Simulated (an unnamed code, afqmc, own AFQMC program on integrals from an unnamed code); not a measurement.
# What PBE and CCSD(T) cost for CH3Cl2OTi

CH3Cl2OTi has 8 atoms, and is taken here as neutral and with spin multiplicity 2. A run at the CCSD(T)/def2-TZVPP level (252 basis functions) took 64 s in the unnamed code, on one NVIDIA H100 GPU and 1 thread of an AMD EPYC 7R13 (Zen 3).

Neighbour distances: Ti–Cl 2.21 to 2.22 Å, Ti–O 1.74 Å, C–O 1.39 Å, C–H 1.10 Å. Single points, computed with the unnamed code. Settings: unrestricted. Hardware for each run: one NVIDIA H100 GPU and 1 thread of an AMD EPYC 7R13 (Zen 3).

| Method | Basis | Energy (hartree) | Correlation energy (hartree) | Wall time | Notes |
| --- | --- | --- | --- | --- | --- |
| PBE | def2-TZVP (199 functions) | −1884.53442 | – | 5.5 s |  |
| r²SCAN | def2-TZVP (199 functions) | −1885.11567 | – | 6.0 s |  |
| B3LYP | def2-TZVP (199 functions) | −1885.31221 | – | 6.5 s |  |
| PBE0 | def2-TZVP (199 functions) | −1884.62540 | – | 8.5 s |  |
| ωB97M-V | def2-TZVP (199 functions) | −1885.10718 | – | 16 s |  |
| B2PLYP | def2-TZVP (199 functions) | −1884.66119 | – | 7.5 s | 21 frozen orbitals |
| MP2 | def2-QZVPP (437 functions) | −1883.19330 | −0.96246 | 16 s | 21 frozen orbitals |
| CCSD(T) | def2-TZVPP (252 functions) | −1883.16095 | −0.97653 | 64 s | 21 frozen orbitals |

No ratio to PBE/def2-TZVP is drawn for the higher levels, because of different settings or searches for a lower state.

The geometry is the same as above. Single point, computed with afqmc (an in-house AFQMC program). Settings: def2-SVP (110 functions); unrestricted; 31 correlated electrons; integrals made beforehand. AFQMC/HF (phaseless, with the HF trial state; statistical error 1.63 millihartree) result: energy −1882.36527 hartree.

The CCSD(T)/def2-TZVPP run was launched with `dft run in.yaml --threads 1 --pin off --events-out ev --progress --plain --max-ram 15360MiB --backend cuda --devices 0, --max-vram 18GiB`.

Each time is the wall time of a single run on a shared host, where other jobs can slow it. Other jobs may have used the GPU too. The unnamed code was a development build of December 2026, and later builds may differ in speed. Unless noted, its times include a search for a lower state from other starts. The results hold for the settings shown, and need not be converged.
